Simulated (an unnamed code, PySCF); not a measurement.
# C5H11BN2 at 11 levels of theory: results, times and hardware

C5H11BN2 has 19 atoms, and is taken here as neutral and with spin multiplicity 1. A run at the CCSD(T)/def2-SVP level (167 basis functions) needed 68 s in the unnamed code, on 4 threads of an Arm Neoverse V2, building on an earlier run.

Neighbour distances include: C–N 1.35 to 1.45 Å, C–C 1.36 Å, B–C 1.59 Å, C–H 1.09 to 1.10 Å. Single points, run with the unnamed code. Settings: no search from other starts. Each run used 4 threads of an Arm Neoverse V2.

| Method | Basis | Energy (hartree) | Correlation energy (hartree) | HOMO–LUMO gap (eV) | Dipole (D) | Wall time | Notes |
| --- | --- | --- | --- | --- | --- | --- | --- |
| PBE-D4 | def2-TZVP (314 functions) | −331.19024 | – | 4.76 | 6.07 | 5.5 s | started from an earlier run; also forces |
| r²SCAN-D4 | def2-TZVP (314 functions) | −331.41719 | – | 5.16 | – | 8.0 s | started from an earlier run |
| HF | STO-3G (51 functions) | −325.26922 | – | 14.92 | – | 0.25 s |  |
| B3LYP-D4 | def2-TZVP (314 functions) | −331.64993 | – | 6.41 | – | 6.5 s | started from an earlier run |
| PBE0-D4 | def2-TZVP (314 functions) | −331.22468 | – | 6.83 | – | 7.5 s | started from an earlier run |
| ωB97M-V | def2-TZVP (314 functions) | −331.45661 | – | 11.04 | – | 18 s | started from an earlier run |
| B2PLYP | def2-TZVP (314 functions) | −331.30334 | – | – | – | 13 s | 8 frozen orbitals; started from an earlier run |
| MP2 | def2-TZVP (314 functions) | −330.74568 | −1.33284 | – | – | 8.0 s | 8 frozen orbitals; started from an earlier run |
| CCSD(T) | def2-SVP (167 functions) | −330.28973 | −1.23204 | – | – | 68 s | 8 frozen orbitals; started from an earlier run |

No ratio to PBE-D4/def2-TZVP is drawn for the higher levels, since the runs differ in settings.

Neighbour distances include: C–N 1.35 to 1.45 Å, C–C 1.36 Å, B–C 1.59 Å, C–H 1.09 to 1.10 Å. NMR calculations, run with PySCF 2.14.0 (with in-house routines). Settings: pcSseg-1 (191 functions); density fitting. Hardware for each run: 1 thread of an AMD EPYC.

| Method | Mean C shielding (ppm) | Mean H shielding (ppm) | HOMO–LUMO gap (eV) | Notes |
| --- | --- | --- | --- | --- |
| KT2 | 88.3 | 27.69 | 4.85 |  |
| PBE0 | 83.0 | 27.77 | 6.87 | also field gradients and fields on a grid |

The CCSD(T)/def2-SVP run was launched with `dft run in.yaml --threads 4 --pin off --events-out ev --progress --plain --max-ram 4787MiB`.

Each time is the wall time of a single run on a shared host, where other jobs can slow it. The times of the unnamed code are those of a development build of December 2026. The results hold for the settings shown, and need not be converged.
